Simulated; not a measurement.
# CH3BrF2Hf at 11 levels of theory: results, times and hardware

CH3BrF2Hf (SMILES [CH3][Hf]([F])([F])[Br]) has 8 atoms, and is taken here as neutral and with spin multiplicity 1. A run at the CCSD(T)/def2-TZVPP level (239 basis functions) took 4.4 min, on 4 threads of an AMD EPYC 7B13 (Zen 3). Every run below took under five minutes.

Neighbour distances: Hf–Br 2.51 Å, Hf–F 1.89 Å, Hf–C 2.19 Å, C–H 1.10 Å. Single points, run with an electronic-structure code. Settings: core potential. Hardware for each run: 4 threads of an AMD EPYC 7B13 (Zen 3).

| Method | Basis | Energy (hartree) | Correlation energy (hartree) | HOMO–LUMO gap (eV) | Dipole (D) | Wall time | Notes |
| --- | --- | --- | --- | --- | --- | --- | --- |
| LDA | def2-TZVPP (239 functions) | −2856.82450 | – | 4.86 | – | 1.3 s |  |
| BLYP-D4 | def2-TZVPP (239 functions) | −2862.12914 | – | 4.95 | – | 2.0 s |  |
| B97M-V | def2-TZVPP (239 functions) | −2861.62347 | – | 5.60 | – | 8.0 s |  |
| r²SCAN-D4 | def2-TZVPP (239 functions) | −2862.05499 | – | 5.50 | 1.16 | 4.8 s | also forces |
| HSE06-D4 | def2-TZVPP (239 functions) | −2861.59140 | – | 6.40 | – | 3.4 s |  |
| PBE0-D4 | def2-TZVPP (239 functions) | −2861.59892 | – | 7.19 | – | 3.2 s |  |
| r²SCAN0-D4 | def2-TZVPP (239 functions) | −2861.97593 | – | 7.53 | – | 5.5 s |  |
| B2PLYP | def2-TZVPP (239 functions) | −2861.52093 | – | – | – | 6.0 s | 12 frozen orbitals |
| MP2 | def2-QZVPP (431 functions) | −2860.52890 | −1.70009 | – | – | 16 s | 12 frozen orbitals |
| RPA@PBE | def2-TZVPP (239 functions) | −2860.60660 | −1.92191 | – | – | 6.0 s | 12 frozen orbitals |
| CCSD(T) | def2-TZVPP (239 functions) | −2860.09766 | −1.33011 | – | – | 4.4 min | 12 frozen orbitals |

On like hardware and at like settings, B2PLYP/def2-TZVPP took about 4.8 times as long as LDA/def2-TZVPP, RPA@PBE/def2-TZVPP about 4.8 times and CCSD(T)/def2-TZVPP about 210 times. No ratio to LDA/def2-TZVPP is drawn for r²SCAN-D4/def2-TZVPP or MP2/def2-QZVPP, since the runs differ in settings.

The CCSD(T)/def2-TZVPP run was launched with `dft run in.yaml --threads 4 --pin off --events-out ev --progress --plain --max-ram 10444MiB`.

Times are wall-clock times, each measured once on a shared host, where other jobs can slow it. The program was a development build of December 2026, and later builds may differ in speed. Unless noted, its times include a search for a lower state from other starts. The results hold for the settings shown, and need not be converged.
